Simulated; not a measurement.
# Mg2Si5: results and run times by method

Mg2Si5 has 7 atoms, and is taken here with a charge of −1 and with spin multiplicity 2. A run at the CCSD(T)/def2-SVPD level (162 basis functions) finished in 3.9 min, on 4 threads of an Intel Xeon at 2.5 GHz, building on an earlier run.

Neighbour distances: Si–Si 2.41 to 2.63 Å, Mg–Si 2.90 to 3.10 Å, Mg–Mg 2.86 Å. Single points, computed with an electronic-structure code. Settings: unrestricted; no search from other starts; started from an earlier run. Each run used 4 threads of an Intel Xeon at 2.5 GHz.

| Method | Basis | Energy (hartree) | Correlation energy (hartree) | Wall time | Notes |
| --- | --- | --- | --- | --- | --- |
| PBE-D4 | def2-TZVPD (285 functions) | −1846.80666 | – | 22 s | also forces |
| B97M-V | def2-TZVPD (285 functions) | −1847.29823 | – | 66 s |  |
| r²SCAN-D4 | def2-TZVPD (285 functions) | −1847.56810 | – | 49 s |  |
| HF | def2-TZVPD (285 functions) | −1843.89215 | – | 3.6 min |  |
| LC-ωPBE | def2-TZVPD (285 functions) | −1847.04350 | – | 52 s |  |
| PBE0-D4 | def2-TZVPD (285 functions) | −1846.95234 | – | 62 s |  |
| MP2 | def2-TZVPD (285 functions) | −1844.89882 | −1.00663 | 54 s | 27 frozen orbitals |
| CCSD(T) | def2-SVPD (162 functions) | −1843.92572 | −0.66292 | 3.9 min | 27 frozen orbitals |

No ratio to PBE-D4/def2-TZVPD is drawn for the higher levels, since the runs differ in settings. ⟨S²⟩ of the unrestricted determinant reaches 1.27, against 0.75 for a pure spin state.

The CCSD(T)/def2-SVPD run was launched with `dft run in.yaml --threads 4 --pin off --events-out ev --progress --plain --max-ram 4787MiB`.

Times are wall-clock times, each measured once on a shared host, where other jobs can slow it. The times of the program are those of a development build of December 2026. The results hold for the settings shown, and need not be converged.
